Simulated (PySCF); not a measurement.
# CH7ClO3Si2: results and run times by method

CH7ClO3Si2 (SMILES O[SiH](O)O[SiH2]CCl) has 14 atoms, and is taken here as neutral and with spin multiplicity 1. An NMR calculation at the PBE0/pcSseg-1 level (175 basis functions) took 32 s in PySCF, on 1 thread of an Arm Neoverse V1. Every run below took under a minute.

Neighbour distances include: C–Cl 1.78 Å, Si–O 1.62 Å, Si–C 1.91 Å, Si–H 1.45 to 1.46 Å. NMR calculations with field gradients and fields on a grid, computed with PySCF 2.14.0 (with in-house routines). Settings: density fitting. Each one ran with 1 thread of an Arm Neoverse V1.

| Method | Basis | Mean C shielding (ppm) | Mean H shielding (ppm) | HOMO–LUMO gap (eV) | Wall time |
| --- | --- | --- | --- | --- | --- |
| HSE06 | def2-SVP (145 functions) | 167.0 | 28.33 | 7.63 | 39 s |
| PBE0 | pcSseg-1 (175 functions) | 155.6 | 28.09 | 8.25 | 32 s |

No ratio is drawn from the two times, since the runs differ in settings.

Each time is the wall time of a single run on a shared host, where other jobs can slow it. The results hold for the settings shown, and need not be converged.
